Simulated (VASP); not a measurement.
# UC: results and run times by method

The system is a crystal of composition UC. A run at the r²SCAN level (2 atoms, 12×12×12 k mesh) needed 13 min in VASP, with 1 MPI rank on an Intel Xeon Platinum 8375C (Ice Lake).

Cell: 2 atoms, space group Pm-3m, edges of 2.967 Å, angles of 90°, 13.06 Å³ per atom. Single points, run with VASP 6.6.1. Settings: a 12×12×12 k mesh.

| Method | Basis | Gap (eV) | Pressure (GPa) | Net moment (μB) | Wall time | Hardware | Notes |
| --- | --- | --- | --- | --- | --- | --- | --- |
| PBE | PAW (C, U), 600 eV | none | −0.6 | – | 16 s | 1 MPI rank, Intel Xeon Platinum 8488C (Sapphire Rapids) | no spin polarisation; also fields on a grid |
| r²SCAN | PAW (C, U), 880 eV | none | 7.2 | 1.43 | 13 min | 1 MPI rank, Intel Xeon Platinum 8375C (Ice Lake) | spin-polarised; also populations |

No cost ratio is given, since the runs differ in hardware and settings. The time of r²SCAN includes a first step with PBE, which took 2.7 min.

Each step of the r²SCAN run was launched with `mpirun -np 1 vasp_std > vasp.out`.

Each time is the wall time of a single run on a shared host, where other jobs can slow it. Some runs may not have reached the lowest state. Results belong to these settings; their convergence is not shown here.
